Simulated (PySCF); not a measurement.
Timings for C3H13GeNSi: KT2, PBE0 and more

C3H13GeNSi (SMILES C[N](C)[GeH2][CH2][SiH3]) has 19 atoms, and is taken here as neutral and with spin multiplicity 1. An NMR calculation at the PBE0/pcSseg-1 level (198 basis functions) took 52 s in PySCF, on 1 thread of an Arm Neoverse N1. Every run below took under a minute.

Neighbour distances include: Ge–N 1.83 Å, Ge–C 1.99 Å, Si–C 1.90 Å, C–N 1.44 Å. NMR calculations, computed with PySCF 2.14.0 (with in-house routines). Settings: density fitting. Each run used 1 thread of an Arm Neoverse N1.

Method  Basis                     Mean C shielding (ppm)  Mean H shielding (ppm)  HOMO–LUMO gap (eV)  Wall time  Notes
KT2     def2-SVP (171 functions)  167.2                   28.70                   4.55                50 s
PBE0    pcSseg-1 (198 functions)  159.4                   28.80                   6.64                52 s       also field gradients
WP04    6-31G (102 functions)     164.7                   30.72                   6.41                22 s       continuum solvent, dichloromethane

No ratio to KT2/def2-SVP is drawn for PBE0/pcSseg-1 or WP04/6-31G, since the runs differ in settings.

Each time is the wall time of a single run on a shared host, where other jobs can slow it. Results belong to these settings; their convergence is not shown here.
